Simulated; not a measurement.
# How long does r²SCAN take for Sn23O47Cl?

The system is a supercell of composition Sn23O47Cl. A run at the r²SCAN level (71 atoms, 1×1×1 k mesh) finished in 1.7 min, on 8 threads of an Intel Xeon at 2.5 GHz (Skylake/Cascade Lake).

Cell: 71 atoms, edges of 9.655, 9.655 and 9.714 Å, angles of 90°, 12.75 Å³ per atom. Single points with forces, computed with an electronic-structure code. Settings: a 1×1×1 k mesh; spin-polarised; total moment held.
- PBE (plane waves to 420 eV with PAW (an earlier set); started from an earlier run): 23 s on 8 threads of an Intel Xeon at 2.5 GHz (Skylake/Cascade Lake); gap 0.11 eV, largest force 0.012 eV/Å, net moment 1.00 μB
- r²SCAN (plane waves to 500 eV with PAW (an earlier set)): 1.7 min on 8 threads of an Intel Xeon at 2.5 GHz (Skylake/Cascade Lake); gap 0.13 eV, largest force 1.090 eV/Å, net moment 1.00 μB
- r²SCAN (plane waves to 500 eV with PAW (an earlier set)): 3.8 s on one NVIDIA H100 GPU and 4 threads of an AMD EPYC 7R13 (Zen 3); gap 0.13 eV, largest force 1.091 eV/Å, net moment 1.00 μB

No ratio to PBE is drawn for r²SCAN (CPU) or r²SCAN (GPU), since the runs differ in hardware or settings.

The r²SCAN (CPU) run was launched with `dft run input.yaml --threads 8 --pin off --max-ram 19783MiB --backend cpu --events-out ev --progress --plain --runs-dir out`.

Times are wall-clock times, each measured once on a shared host, where other jobs can slow it. Other jobs may have used the GPU too. The times of the program are those of a development build of December 2026. With spin, its times can include a search for a lower state. Gaps lie between the cell's highest filled and lowest empty level on the k mesh. The results hold for the settings shown, and need not be converged.
